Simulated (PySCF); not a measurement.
# How long does PBE0 take for C9H7NSi?

C9H7NSi (SMILES N#Cc1ccc2c(c1)[SiH2]C=C2) has 18 atoms, and is taken here as neutral and with spin multiplicity 1. An NMR calculation at the PBE0/pcSseg-1 level (229 basis functions) needed 75 s in PySCF, on 1 thread of an Arm Neoverse N1. Every run below took under ten minutes.

Neighbour distances include: Si–C 1.87 to 1.88 Å, C–N 1.16 Å, C–C 1.35 to 1.47 Å, Si–H 1.49 Å. NMR calculations, run with PySCF 2.14.0 (with in-house routines). Settings: density fitting. Hardware for each run: 1 thread of an Arm Neoverse N1.
- KT2 (pcSseg-2, 501 functions): 5.7 min; mean C shielding 49.9 ppm, mean H shielding 24.51 ppm, HOMO–LUMO gap 3.18 eV
- PBE0 (pcSseg-1, 229 functions; continuum solvent, methanol): 75 s; mean C shielding 44.1 ppm, mean H shielding 24.24 ppm, HOMO–LUMO gap 4.91 eV

No cost ratio is given, since the runs differ in settings.

Each time is the wall time of a single run on a shared host, where other jobs can slow it. The results hold for the settings shown, and need not be converged.
